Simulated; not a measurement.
# The cost of calculations on Zr2O4

Zr2O4 has 6 atoms, and is taken here with a charge of +1 and with spin multiplicity 2. A run at the CCSD(T)/def2-SVP level (118 basis functions) needed 2.2 min, on 4 threads of an Arm Neoverse V1, building on an earlier run. Every run below took under five minutes.

Neighbour distances: Zr–Zr 2.99 Å, Zr–O 1.73 to 2.05 Å. Single points, computed with an electronic-structure code. Settings: unrestricted; no search from other starts. Hardware for each run: 4 threads of an Arm Neoverse V1.

| Method | Basis | Energy (hartree) | Correlation energy (hartree) | Wall time | Notes |
| --- | --- | --- | --- | --- | --- |
| BLYP-D4 | def2-TZVP (204 functions) | −395.06269 | – | 13 s | core potential; started from an earlier run |
| PBE-D4 | def2-TZVP (204 functions) | −394.85661 | – | 9.0 s | core potential; started from an earlier run; also forces |
| r²SCAN-D4 | def2-TZVP (204 functions) | −395.02715 | – | 29 s | core potential; started from an earlier run |
| HF | STO-3G (74 functions) | −7302.06949 | – | 2.4 s |  |
| HSE06-D4 | def2-TZVP (204 functions) | −394.74747 | – | 18 s | core potential; started from an earlier run |
| PBE0-D4 | def2-TZVP (204 functions) | −394.76167 | – | 19 s | core potential; started from an earlier run |
| ωB97M-V | def2-TZVP (204 functions) | −394.85514 | – | 61 s | core potential; started from an earlier run |
| MP2 | def2-TZVP (204 functions) | −394.15100 | −1.53257 | 7.0 s | 4 frozen orbitals; core potential; started from an earlier run |
| CCSD(T) | def2-SVP (118 functions) | −393.46368 | −1.24368 | 2.2 min | 4 frozen orbitals; core potential; started from an earlier run |

No ratio to PBE-D4/def2-TZVP is drawn for the higher levels, since the runs differ in settings.

The CCSD(T)/def2-SVP run was launched with `dft run in.yaml --threads 4 --pin off --events-out ev --progress --plain --max-ram 4787MiB`.

Times are wall-clock times, each measured once on a host shared with other jobs, which makes it rough. The program was a development build of December 2026, and later builds may differ in speed. Results belong to these settings; their convergence is not shown here.
